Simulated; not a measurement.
# SnGe: results and run times by method

The system is a crystal of composition SnGe. A run at the HSE06 level (8 atoms, 6×6×2 k mesh) took 2.8 min, on one NVIDIA H100 GPU and 2 threads of an AMD EPYC 7R13 (Zen 3).

Cell: 8 atoms, space group P6_3mc, edges of 4.329, 4.329 and 14.188 Å, angles of 90°, 90° and 120°, 28.78 Å³ per atom. Single points with forces, stress and bands on a path, computed with an electronic-structure code. Settings: no spin polarisation.

| Method | Basis | k mesh | Gap (eV) | Pressure (GPa) | Largest force (eV/Å) | Wall time | Hardware | Notes |
| --- | --- | --- | --- | --- | --- | --- | --- | --- |
| PBE | PAW, 420 eV | 12×12×2 | none | 2.0 | 0.011 | 42 s | 2 threads, AMD EPYC 7R13 (Zen 3) | also fields on a grid |
| r²SCAN | PAW, 500 eV | 12×12×2 | none | −0.1 | 0.014 | 38 s | 2 threads, AMD EPYC 7R13 (Zen 3) |  |
| HSE06 | PAW, 420 eV | 6×6×2 | none | 0.0 | 0.005 | 2.8 min | 1 × NVIDIA H100 + 2 threads, AMD EPYC 7R13 (Zen 3) | also fields on a grid |

No ratio to PBE is drawn for r²SCAN or HSE06, since the runs differ in hardware or settings.

Starting cell: 4 atoms, space group P6_3mc, edges of 4.398, 4.398 and 7.175 Å, angles of 90°, 90° and 120°, 30.04 Å³ per atom. Relaxations of cell and atoms, computed with an electronic-structure code. Settings: a 6×6×4 k mesh; no spin polarisation. Each one ran with 2 threads of an Arm Neoverse N1.

| Method | Basis | Relaxed volume (Å³/atom) | Gap (eV) | Wall time |
| --- | --- | --- | --- | --- |
| LDA | PAW, 420 eV | 27.78 | none | 34 s |
| r²SCAN | PAW, 500 eV | 28.80 | 0.11 | 66 s |

No cost ratio is given, since the runs differ in settings.

Starting cell: 4 atoms, space group P6_3mc, edges of 4.324, 4.324 and 7.114 Å, angles of 90°, 90° and 120°, 28.80 Å³ per atom. Relaxation of cell and atoms, computed with an electronic-structure code. Settings: plane waves to 420 eV with PAW; a 6×6×2 k mesh; no spin polarisation. HSE06 took 6.3 min on 2 threads of an Arm Neoverse N1. Result: relaxed volume 28.83 Å³/atom, no gap.

The HSE06 (relaxation) run was launched with `dft run input.yaml --threads 2 --pin off --max-ram 2211MiB --backend cpu --events-out ev --progress --plain --runs-dir out`.

Times are wall-clock times, each measured once on a shared host, where other jobs can slow it. Other jobs may have used the GPU too. The program was a development build of December 2026, and later builds may differ in speed. Gaps are read on the k mesh, which can miss the band edges. The results hold for the settings shown, and need not be converged.
